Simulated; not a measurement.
# Timings for VH2SCl5: ωB97X and PBE0

VH2SCl5 has 9 atoms, and is taken here with a charge of −2 and with spin multiplicity 5, which need not be its ground state. A run at the PBE0-D3(BJ)/cc-pVTZ-DK level (300 basis functions) needed 90 s, on 4 threads of an Intel Xeon Platinum 8375C (Ice Lake). Every run below took under five minutes.

Neighbour distances: V–Cl 2.33 to 2.59 Å, V–S 2.78 Å, S–H 1.37 to 1.42 Å. Single point, run with an electronic-structure code. Settings: cc-pVTZ-DK (300 functions); unrestricted; no search from other starts. PBE0-D3(BJ) took 90 s on 4 threads of an Intel Xeon Platinum 8375C (Ice Lake). Result: energy −3657.14532 hartree.

Another geometry was used too. Neighbour distances: V–Cl 2.27 to 2.59 Å, V–S 2.78 Å, S–H 1.25 to 1.41 Å. The geometry need not be a minimum. Single point, run with an electronic-structure code. Settings: def2-SVPD (212 functions); unrestricted; no search from other starts; density fitting. ωB97X took 41 s on 4 threads of an Intel Xeon Platinum 8375C (Ice Lake). Result: energy −3643.69711 hartree.

The PBE0-D3(BJ)/cc-pVTZ-DK run was launched with `dft run in.yaml --threads 4 --pin off --events-out ev --progress --plain --max-ram 8704MiB`.

Each time is the wall time of a single run on a host shared with other jobs, which makes it rough. The times of the program are those of a development build of December 2026. The results hold for the settings shown, and need not be converged.
